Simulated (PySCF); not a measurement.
C7H6ClN: results and run times by method

C7H6ClN (SMILES C#CC=C(CCl)CC#N) has 15 atoms, and is taken here as neutral and with spin multiplicity 1. An NMR calculation at the PBE0/pcSseg-1 level (190 basis functions) finished in 42 s in PySCF, on 1 thread of an Intel Xeon Platinum 8488C (Sapphire Rapids).

Neighbour distances: C–Cl 1.81 Å, C–N 1.14 Å, C–C 1.20 to 1.51 Å, C–H 1.05 to 1.09 Å. NMR calculations, run with PySCF 2.14.0 (with in-house routines). Settings: density fitting. Each one ran with 1 thread of an Intel Xeon Platinum 8488C (Sapphire Rapids).

Method  Basis                     Mean C shielding (ppm)  Mean H shielding (ppm)  HOMO–LUMO gap (eV)  Wall time  Notes
KT2     6-31G* (142 functions)    116.4                   27.95                   3.87                23 s       continuum solvent, water
PBE0    pcSseg-1 (190 functions)  94.1                    27.50                   5.81                42 s       also field gradients

No ratio is drawn from the two times, since the runs differ in settings.

Times are wall-clock times, each measured once on a shared host, where other jobs can slow it. Results belong to these settings; their convergence is not shown here.
